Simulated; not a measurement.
The cost of calculations on C7H4BrCoO2

C7H4BrCoO2 has 15 atoms, and is taken here as neutral and with spin multiplicity 3, which need not be its ground state. A run at the RPA@PBE/def2-TZVP level (396 basis functions) needed 8.5 s, on one NVIDIA H100 GPU and 2 threads of an AMD EPYC 7R13 (Zen 3), building on an earlier run. Every run below took under a minute.

Neighbour distances include: C–Br 1.88 Å, Co–C 1.82 to 2.36 Å, C–O 1.15 Å, C–C 1.42 to 1.43 Å. Single points, computed with an electronic-structure code. Settings: unrestricted; no search from other starts.

Method     Basis                      Energy (hartree)  Correlation energy (hartree)  Wall time  Hardware                                            Notes
LDA        def2-TZVP (396 functions)  −4367.15151       –                             7.5 s      1 × NVIDIA H100 + 2 threads, AMD EPYC 7R13 (Zen 3)  started from an earlier run
PBE-D4     def2-TZVP (396 functions)  −4375.67077       –                             8.0 s      1 × NVIDIA H100 + 2 threads, AMD EPYC 7R13 (Zen 3)  started from an earlier run
r²SCAN-D4  def2-TZVP (396 functions)  −4376.50712       –                             11 s       1 × NVIDIA H100 + 2 threads, AMD EPYC 7R13 (Zen 3)  started from an earlier run
HF         6-31G (143 functions)      −4370.11641       –                             21 s       2 threads, AMD EPYC 7R13 (Zen 3)
B3LYP-D4   def2-TZVP (396 functions)  −4376.81684       –                             9.5 s      1 × NVIDIA H100 + 2 threads, AMD EPYC 7R13 (Zen 3)  started from an earlier run
HSE06-D4   def2-TZVP (396 functions)  −4375.70560       –                             12 s       1 × NVIDIA H100 + 2 threads, AMD EPYC 7R13 (Zen 3)  started from an earlier run
PBE0-D4    def2-TZVP (396 functions)  −4375.72852       –                             10 s       1 × NVIDIA H100 + 2 threads, AMD EPYC 7R13 (Zen 3)  started from an earlier run
MP2        def2-TZVP (396 functions)  −4373.42678       −2.39592                      8.5 s      1 × NVIDIA H100 + 2 threads, AMD EPYC 7R13 (Zen 3)  23 frozen orbitals; started from an earlier run
RPA@PBE    def2-TZVP (396 functions)  −4374.45545       −3.69194                      8.5 s      1 × NVIDIA H100 + 2 threads, AMD EPYC 7R13 (Zen 3)  23 frozen orbitals; started from an earlier run

No ratio to PBE-D4/def2-TZVP is drawn for the higher levels, because of a start from an earlier run. ⟨S²⟩ of the unrestricted determinant reaches 2.79, against 2.00 for a pure spin state.

The RPA@PBE/def2-TZVP run was launched with:
    dft run in.yaml --threads 2 --pin off --events-out ev --progress --plain --max-ram 32768MiB --backend cuda --devices 0, --max-vram 18GiB

Times are wall-clock times, each measured once on a shared host, where other jobs can slow it. Other jobs may have used the GPU too. The times of the program are those of a development build of December 2026. Results belong to these settings; their convergence is not shown here.
